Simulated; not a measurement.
# Timings for CH2AlGaSi: HF and r²SCAN

CH2AlGaSi has 6 atoms, and is taken here as neutral and with spin multiplicity 1. A run at the r²SCAN-D4/def2-SVP level (92 basis functions) finished in 2.1 s, on 2 threads of an Arm Neoverse V1. Every run below took under ten seconds.

Neighbour distances include: Ga–Al 2.75 Å, Ga–C 2.11 Å, Al–Si 2.49 Å, Si–C 1.76 Å. Single points, run with an electronic-structure code. Each run used 2 threads of an Arm Neoverse V1.

| Method | Basis | Energy (hartree) | Wall time | Notes |
| --- | --- | --- | --- | --- |
| r²SCAN-D4 | def2-SVP (92 functions) | −2495.47521 | 2.1 s | no search from other starts |
| HF | STO-3G (43 functions) | −2463.86182 | 1.7 s |  |

No cost ratio is given, since the runs differ in settings.

The r²SCAN-D4/def2-SVP run was launched with `dft run input.yaml --threads 2 --pin off --max-ram 4350MiB --events-out events.jsonl --progress --plain --runs-dir runs`.

Each time is the wall time of a single run on a host shared with other jobs, which makes it rough. The program was a development build of December 2026, and later builds may differ in speed. Unless noted, its times include a search for a lower state from other starts. Results belong to these settings; their convergence is not shown here.
